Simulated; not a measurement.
What PBE and CCSD(T) cost for CuI2

CuI2 has 3 atoms, and is taken here as neutral and with spin multiplicity 4, which need not be its ground state. A run at the CCSD(T)/def2-SVP level (83 basis functions) finished in 12 s, on 4 threads of an Arm Neoverse N1, building on an earlier run. Every run below took under a minute.

Neighbour distances: I–I 3.16 Å, Cu–I 2.72 Å. Single points, run with an electronic-structure code. Settings: unrestricted; no search from other starts; core potential; started from an earlier run. Each run used 4 threads of an Arm Neoverse N1.

Method     Basis                      Energy (hartree)  Correlation energy (hartree)  Wall time  Notes
PBE-D4     def2-TZVP (145 functions)  −2235.65795       –                             6.0 s
r²SCAN-D4  def2-TZVP (145 functions)  −2236.13887       –                             11 s
HF         def2-TZVP (145 functions)  −2232.28465       –                             7.5 s
B3LYP-D4   def2-TZVP (145 functions)  −2236.15628       –                             9.0 s
PBE0-D4    def2-TZVP (145 functions)  −2235.69389       –                             9.0 s
ωB97M-V    def2-TZVP (145 functions)  −2235.76742       –                             36 s
MP2        def2-TZVP (145 functions)  −2233.58521       −1.30056                      8.0 s      17 frozen orbitals
RPA@PBE    def2-TZVP (145 functions)  −2233.90623       −1.76237                      10 s       17 frozen orbitals
CCSD(T)    def2-SVP (83 functions)    −2232.50501       −0.47225                      12 s       17 frozen orbitals

No ratio to PBE-D4/def2-TZVP is drawn for the higher levels, because of different settings or a start from an earlier run.

The CCSD(T)/def2-SVP run was launched with:
    dft run in.yaml --threads 4 --pin off --events-out ev --progress --plain --max-ram 3916MiB

Each time is the wall time of a single run on a host shared with other jobs, which makes it rough. The program was a development build of December 2026, and later builds may differ in speed. Results belong to these settings; their convergence is not shown here.
